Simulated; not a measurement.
BH7O4 at 12 levels of theory: results, times and hardware

BH7O4 has 12 atoms, and is taken here as neutral and with spin multiplicity 1. A run at the CCSD(T)/def2-TZVPP level (253 basis functions) finished in 91 s, on 8 threads of an AMD EPYC 7R13 (Zen 3).

Neighbour distances: B–O 1.40 to 1.51 Å, O–H 0.96 to 1.18 Å, B–H 1.40 Å. No bond of normal length joins BH4O3 and H3O, which come within 1.05 Å. The geometry comes from a search for a transition state. Single points, computed with an electronic-structure code. Each one ran with 8 threads of an AMD EPYC 7R13 (Zen 3).

Method     Basis                       Energy (hartree)  Correlation energy (hartree)  HOMO–LUMO gap (eV)  Wall time  Notes
LDA        def2-TZVPP (253 functions)  −327.73844        –                             –                   1.1 s
PBE-D4     def2-TZVPP (253 functions)  −329.83262        –                             –                   1.4 s
B97M-V     def2-TZVPP (253 functions)  −330.09794        –                             –                   4.2 s
r²SCAN-D4  def2-TZVPP (253 functions)  −330.02704        –                             –                   1.9 s
HF         STO-3G (32 functions)       −323.79679        –                             –                   0.20 s
B3LYP-D4   def2-TZVPP (253 functions)  −330.20701        –                             –                   1.9 s
PBE0-D4    def2-TZVPP (253 functions)  −329.83332        –                             8.00                2.0 s
ωB97M-V    def2-TZVPP (253 functions)  −330.06838        –                             –                   3.5 s
PBE-QIDH   def2-TZVPP (253 functions)  −329.78669        –                             –                   3.3 s      5 frozen orbitals
MP2        def2-QZVPP (495 functions)  −329.65536        −1.23512                      –                   13 s       5 frozen orbitals
RPA@PBE    def2-TZVPP (253 functions)  −330.10669        −1.76385                      –                   3.1 s      5 frozen orbitals
CCSD(T)    def2-TZVPP (253 functions)  −329.60859        −1.20389                      –                   91 s       5 frozen orbitals

With matching settings and hardware, PBE-QIDH/def2-TZVPP took about 2.4 times as long as PBE-D4/def2-TZVPP, RPA@PBE/def2-TZVPP about 2.2 times and CCSD(T)/def2-TZVPP about 67 times. No ratio to PBE-D4/def2-TZVPP is drawn for MP2/def2-QZVPP, since the runs differ in settings.

The CCSD(T)/def2-TZVPP run was launched with:
    dft run in.yaml --threads 8 --pin off --events-out ev --progress --plain --max-ram 19148MiB

Each time is the wall time of a single run on a host shared with other jobs, which makes it rough. The times of the program are those of a development build of December 2026. Unless noted, its times include a search for a lower state from other starts. The results hold for the settings shown, and need not be converged.
